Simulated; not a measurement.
# What PBE and HSE06 cost for PbSnSe2

The system is a crystal of composition PbSnSe2. A run at the HSE06 level (16 atoms, 4×4×4 k mesh) needed 35 min, on 8 threads of an Intel Xeon 6975P-C (Granite Rapids).

Starting cell: 16 atoms, space group C2/m, edges of 7.472, 7.472 and 8.628 Å, angles of 90°, 106.8° and 99.6°, 28.38 Å³ per atom. Relaxations of cell and atoms, computed with an electronic-structure code. Settings: a 6×6×6 k mesh; no spin polarisation.
- PBE (plane waves to 420 eV with PAW): 25 min on 4 threads of an AMD EPYC (Zen 3); relaxed volume 28.94 Å³/atom, gap 0.05 eV
- r²SCAN (plane waves to 500 eV with PAW): 22 min on 4 threads of an Intel Xeon Platinum 8488C (Sapphire Rapids); relaxed volume 28.40 Å³/atom, gap 0.05 eV

No cost ratio is given, since the runs differ in hardware and settings.

Another cell: 16 atoms, space group C2/m, edges of 7.378, 7.386 and 8.520 Å, angles of 90°, 106.8° and 99.7°, 27.35 Å³ per atom. Single points with forces, stress and bands on a path, computed with an electronic-structure code. Settings: plane waves to 420 eV with PAW; no spin polarisation.
- PBEsol (6×6×6 mesh): 2.7 min on 4 threads of an Intel Xeon at 2.7 GHz; gap 0.34 eV, pressure 0.0 GPa, largest force 0.002 eV/Å
- HSE06 (4×4×4 mesh): 35 min on 8 threads of an Intel Xeon 6975P-C (Granite Rapids); no gap, pressure 1.8 GPa, largest force 0.011 eV/Å

No ratio is drawn from the two times, since the runs differ in hardware and settings.

The HSE06 run was launched with `dft run input.yaml --threads 8 --pin off --max-ram 20480MiB --backend cpu --events-out ev --progress --plain --runs-dir out`.

Each time is the wall time of a single run on a shared host, where other jobs can slow it. The times of the program are those of a development build of December 2026. Gaps are read on the k mesh, which can miss the band edges. The results hold for the settings shown, and need not be converged.
